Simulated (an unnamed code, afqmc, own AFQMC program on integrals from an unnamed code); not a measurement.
# The cost of calculations on Ge2

Ge2 has 2 atoms, and is taken here with a charge of +1 and with spin multiplicity 4, which need not be its ground state.

Neighbour distances: Ge–Ge 2.38 Å. Single points, run with the unnamed code.

| Method | Basis | Energy (hartree) | Correlation energy (hartree) | Wall time | Hardware | Notes |
| --- | --- | --- | --- | --- | --- | --- |
| PBE | cc-pVDZ (54 functions) | −4152.98564 | – | 1.4 s | 1 thread, AMD EPYC 7R13 (Zen 3) | unrestricted |
| B97M-V | cc-pVDZ (54 functions) | −4152.81466 | – | 4.8 s | 1 thread, AMD EPYC 7R13 (Zen 3) | unrestricted |
| r²SCAN | cc-pVDZ (54 functions) | −4153.57738 | – | 3.2 s | 1 thread, AMD EPYC 7R13 (Zen 3) | unrestricted |
| HF | cc-pVDZ (54 functions) | −4150.37937 | – | 1.7 s | 1 thread, AMD EPYC 7R13 (Zen 3) | unrestricted |
| B3LYP | cc-pVDZ (54 functions) | −4153.69907 | – | 1.8 s | 1 thread, AMD EPYC 7R13 (Zen 3) | unrestricted |
| PBE0 | cc-pVDZ (54 functions) | −4153.08289 | – | 1.9 s | 1 thread, AMD EPYC 7R13 (Zen 3) | unrestricted |
| ωB97M-V | cc-pVDZ (54 functions) | −4153.37879 | – | 6.0 s | 1 thread, AMD EPYC 7R13 (Zen 3) | unrestricted |
| B2PLYP | cc-pVDZ (54 functions) | −4152.77810 | – | 2.5 s | 1 thread, AMD EPYC 7R13 (Zen 3) | 28 frozen orbitals; unrestricted |
| MP2 | def2-mTZVP (72 functions) | −4150.54243 | −0.10888 | 13 s | 1 thread, Intel Xeon at 2.5 GHz | 28 frozen orbitals; unrestricted; also forces |
| RPA@PBE | cc-pVDZ (54 functions) | −4150.56592 | −0.21510 | 1.6 s | 1 thread, AMD EPYC 7R13 (Zen 3) | 28 frozen orbitals; unrestricted |
| CCSD(T) | cc-pVDZ (54 functions) | −4150.51565 | −0.13628 | 5.5 s | 1 thread, AMD EPYC 7R13 (Zen 3) | 28 frozen orbitals; unrestricted |
| CCSD(T) | def2-QZVPP (178 functions) | −4150.68812 | −0.16159 | 19 s | 1 × NVIDIA H100 + 1 thread, AMD EPYC 7R13 (Zen 3) | 28 frozen orbitals; unrestricted |
| CCSDT | def2-SVP (64 functions) | −4150.05188 | −0.13992 | 93 s | 1 thread, Intel Xeon at 2.5 GHz | 28 frozen orbitals; unrestricted; also forces |
| CCSDT(Q) | cc-pVDZ (54 functions) | −4150.51764 | −0.13827 | 11 s | 1 thread, AMD EPYC 7R13 (Zen 3) | 28 frozen orbitals; unrestricted |
| CCSDTQ | cc-pVDZ (54 functions) | −4150.51771 | −0.13833 | 16 s | 1 × NVIDIA H100 + 2 threads, AMD EPYC 7R13 (Zen 3) | 28 frozen orbitals; unrestricted |
| full CI | cc-pVDZ (54 functions) | −4150.51723 | – | 32 s | 1 × NVIDIA H100 + 2 threads, AMD EPYC 7R13 (Zen 3) | 28 frozen orbitals; restricted open-shell |

No ratio to PBE/cc-pVDZ is drawn for the higher levels, because of different hardware or settings or searches for a lower state. CCSDTQ/cc-pVDZ lies 2.06 millihartree below CCSD(T)/cc-pVDZ.

The geometry is the same as above. Single point, computed with afqmc (an in-house AFQMC program). Settings: cc-pVTZ (86 functions); unrestricted; 7 correlated electrons; integrals made beforehand. AFQMC/CISD (phaseless, with the CISD trial state; statistical error 0.10 millihartree) result: energy −4150.67862 hartree.

Another geometry was used too. Neighbour distances: Ge–Ge 2.49 Å. Single points, computed with the unnamed code. Settings: cc-pVDZ (54 functions). Each one ran with 1 thread of an Arm Neoverse V1.

| Method | Energy (hartree) | Wall time | Notes |
| --- | --- | --- | --- |
| PBE | −4152.98617 | 1.8 s | unrestricted |
| SC-NEVPT2(7,5) | −4150.47238 | 3.0 s | frozen core; restricted open-shell |

No ratio is drawn from the two times, since the runs differ in settings.

The AFQMC/CISD/cc-pVTZ run was launched with `afqmc ham --method phaseless --trial cisd --walkers 3000 --populations 20 --least-time 60 --time-step 0.005 --steps-per-block 50 --equilibration-blocks 28 --max-blocks 4000 --target-error 0.00016 --factor-cut 1e-05 --start spin_pure --seed 3465 --release-times 0.24,0.51,0.99,1.62,2.4 --release-step 0.03 --release-every 3 --taylor-order 6`.

Times are wall-clock times, each measured once on a host shared with other jobs, which makes it rough. Other jobs may have used the GPU too. The times of the unnamed code are those of a development build of December 2026. Unless noted, its times include a search for a lower state from other starts. The results hold for the settings shown, and need not be converged.
